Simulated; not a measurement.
# C3H10Cl2HfN2: results and run times by method

C3H10Cl2HfN2 has 18 atoms, and is taken here as neutral and with spin multiplicity 1. A run at the CCSD(T)/def2-TZVPP level (435 basis functions) took 27 s, on one NVIDIA H100 GPU and 4 threads of an AMD EPYC 7R13 (Zen 3). Every run below took under a minute.

Neighbour distances include: Hf–Cl 2.39 Å, Hf–N 1.96 to 2.34 Å, Hf–C 2.19 Å, C–N 1.43 to 1.47 Å. Single points, computed with an electronic-structure code. Settings: core potential. Each run used one NVIDIA H100 GPU and 4 threads of an AMD EPYC 7R13 (Zen 3).

| Method | Basis | Energy (hartree) | Correlation energy (hartree) | HOMO–LUMO gap (eV) | Wall time | Notes |
| --- | --- | --- | --- | --- | --- | --- |
| LDA | def2-TZVPP (435 functions) | −1193.46647 | – | – | 3.5 s |  |
| PBE-D4 | def2-TZVPP (435 functions) | −1197.93786 | – | – | 3.5 s |  |
| B97M-V | def2-TZVPP (435 functions) | −1198.33767 | – | – | 4.9 s |  |
| r²SCAN-D4 | def2-TZVPP (435 functions) | −1198.41426 | – | – | 4.8 s |  |
| B3LYP-D4 | def2-TZVPP (435 functions) | −1198.65988 | – | – | 4.1 s |  |
| PBE0-D4 | def2-TZVPP (435 functions) | −1198.00458 | – | 5.44 | 5.5 s |  |
| ωB97M-V | def2-TZVPP (435 functions) | −1198.34384 | – | – | 6.5 s |  |
| B2PLYP | def2-TZVPP (435 functions) | −1198.01708 | – | – | 6.5 s | 15 frozen orbitals |
| MP2 | def2-QZVPP (806 functions) | −1196.96893 | −1.81735 | – | 10 s | 15 frozen orbitals |
| RPA@PBE | def2-TZVPP (435 functions) | −1197.67920 | −2.66491 | – | 6.0 s | 15 frozen orbitals |
| CCSD(T) | def2-TZVPP (435 functions) | −1196.92148 | −1.80643 | – | 27 s | 15 frozen orbitals |

No ratio to PBE-D4/def2-TZVPP is drawn for the higher levels, because of different settings or a GPU on a shared host.

The CCSD(T)/def2-TZVPP run was launched with `dft run in.yaml --threads 4 --pin off --events-out ev --progress --plain --max-ram 66560MiB --backend cuda --devices 0, --max-vram 37GiB`.

Each time is the wall time of a single run on a host shared with other jobs, which makes it rough. Other jobs may have used the GPU too. The program was a development build of December 2026, and later builds may differ in speed. Unless noted, its times include a search for a lower state from other starts. Results belong to these settings; their convergence is not shown here.
